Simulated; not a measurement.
# CH6FN2P at 11 levels of theory: results, times and hardware

CH6FN2P (SMILES NPNCF) has 11 atoms, and is taken here as neutral and with spin multiplicity 1. A run at the CCSD(T)/def2-TZVPP level (250 basis functions) needed 48 s, on 4 threads of an AMD EPYC 9R45 (Zen 5). Every run below took under a minute.

Neighbour distances include: P–N 1.69 to 1.72 Å, C–F 1.41 Å, C–N 1.40 Å, P–H 1.42 Å. Single points, run with an electronic-structure code. Each one ran with 4 threads of an AMD EPYC 9R45 (Zen 5).

| Method | Basis | Energy (hartree) | Correlation energy (hartree) | HOMO–LUMO gap (eV) | Dipole (D) | Wall time | Notes |
| --- | --- | --- | --- | --- | --- | --- | --- |
| LDA | def2-TZVPP (250 functions) | −589.38675 | – | 5.49 | – | 0.55 s |  |
| revPBE-D4 | def2-TZVPP (250 functions) | −592.43213 | – | 5.60 | – | 0.80 s |  |
| B97M-V | def2-TZVPP (250 functions) | −592.40737 | – | 6.06 | – | 2.9 s |  |
| r²SCAN-D4 | def2-TZVPP (250 functions) | −592.40191 | – | 6.17 | 1.16 | 1.6 s | also forces |
| HSE06-D4 | def2-TZVPP (250 functions) | −592.14229 | – | 6.89 | – | 1.2 s |  |
| PBE0-D4 | def2-TZVPP (250 functions) | −592.16174 | – | 7.67 | – | 1.1 s |  |
| r²SCANh-D4 | def2-TZVPP (250 functions) | −592.38697 | – | 6.94 | – | 1.7 s |  |
| B2PLYP | def2-TZVPP (250 functions) | −592.25369 | – | – | – | 2.1 s | 9 frozen orbitals |
| MP2 | def2-QZVPP (478 functions) | −591.67181 | −1.07664 | – | – | 8.0 s | 9 frozen orbitals |
| RPA@PBE | def2-TZVPP (250 functions) | −592.10744 | −1.59737 | – | – | 1.9 s | 9 frozen orbitals |
| CCSD(T) | def2-TZVPP (250 functions) | −591.64704 | −1.07377 | – | – | 48 s | 9 frozen orbitals |

On like hardware and at like settings, B2PLYP/def2-TZVPP took about 0.75 times as long as B97M-V/def2-TZVPP, RPA@PBE/def2-TZVPP about 0.68 times and CCSD(T)/def2-TZVPP about 17 times. A ratio under one can come from fewer iterations or a quieter host. No ratio to B97M-V/def2-TZVPP is drawn for MP2/def2-QZVPP, since the runs differ in settings.

The CCSD(T)/def2-TZVPP run was launched with `dft run in.yaml --threads 4 --pin off --events-out ev --progress --plain --max-ram 10444MiB`.

Times are wall-clock times, each measured once on a host shared with other jobs, which makes it rough. The times of the program are those of a development build of December 2026. Unless noted, its times include a search for a lower state from other starts. Results belong to these settings; their convergence is not shown here.
